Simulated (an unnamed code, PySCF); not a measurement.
# What PBE and CCSD(T) cost for CHCl2

CHCl2 has 4 atoms, and is taken here as neutral and with spin multiplicity 2. A run at the CCSD(T)/def2-TZVPP level (129 basis functions) needed 21 s in the unnamed code, on 2 threads of an Arm Neoverse V2.

Neighbour distances: C–Cl 1.69 Å, C–H 1.08 Å. Single points, computed with the unnamed code. Settings: def2-TZVPP (129 functions); unrestricted. Hardware for each run: 2 threads of an Arm Neoverse V2.

| Method | Energy (hartree) | Correlation energy (hartree) | Wall time | Notes |
| --- | --- | --- | --- | --- |
| PBE-D4 | −958.66768 | – | 1.4 s |  |
| r²SCAN-D4 | −959.00687 | – | 3.1 s |  |
| B3LYP-D4 | −959.12156 | – | 1.8 s |  |
| PBE0-D4 | −958.74219 | – | 1.7 s |  |
| ωB97M-V | −959.02199 | – | 6.0 s |  |
| CCSD(T) | −958.02003 | −0.58446 | 21 s | 11 frozen orbitals |

No ratio to PBE-D4 is drawn for the higher levels, because of different settings or searches for a lower state.

Another geometry was used too. Neighbour distances: C–Cl 1.70 Å, C–H 1.09 Å. Single points, computed with PySCF 2.14.0 (with in-house routines). Settings: def2-TZVP (111 functions); unrestricted; density fitting. Hardware for each run: 1 thread of an AMD EPYC 7B13 (Zen 3).

| Method | Energy (hartree) | Dipole (D) |
| --- | --- | --- |
| OPBE | −959.03451 | 0.84 |
| M06-L | −959.06440 | 0.88 |
| HF | −957.43491 | 1.16 |
| B3LYP-D3(BJ) | −959.12178 | 0.89 |

No ratio to OPBE is drawn for M06-L or B3LYP-D3(BJ), because of different settings or a very short run.

The CCSD(T)/def2-TZVPP run was launched with `dft run in.yaml --threads 2 --pin off --events-out ev --progress --plain --max-ram 4352MiB`.

Times are wall-clock times, each measured once on a shared host, where other jobs can slow it. The times of the unnamed code are those of a development build of December 2026. Unless noted, its times include a search for a lower state from other starts. Results belong to these settings; their convergence is not shown here.
